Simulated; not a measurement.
# The cost of calculations on SrNbO3

The system is a crystal of composition SrNbO3. A run at the r²SCAN level (10 atoms, 10×10×10 k mesh) finished in 43 s, on 2 threads of an Intel Xeon Platinum 8259CL (Cascade Lake).

Cell: 10 atoms, space group I4/mcm, edges of 5.680 Å, angles of 120.3°, 120.3° and 89.5°, 12.90 Å³ per atom. Single points with forces, stress and bands on a path, run with an electronic-structure code. Settings: a 10×10×10 k mesh; no spin polarisation. Each one ran with 2 threads of an Intel Xeon Platinum 8259CL (Cascade Lake).
- PBEsol (plane waves to 420 eV with PAW; also fields on a grid): 23 s; no gap, pressure 0.0 GPa, largest force 0.001 eV/Å
- r²SCAN (plane waves to 500 eV with PAW): 43 s; no gap, pressure 2.9 GPa, largest force 0.008 eV/Å

No ratio is drawn from the two times, since the runs differ in settings.

The r²SCAN run was launched with `dft run input.yaml --threads 2 --pin off --max-ram 5120MiB --backend cpu --events-out ev --progress --plain --runs-dir out`.

Each time is the wall time of a single run on a shared host, where other jobs can slow it. The program was a development build of December 2026, and later builds may differ in speed. The results hold for the settings shown, and need not be converged.
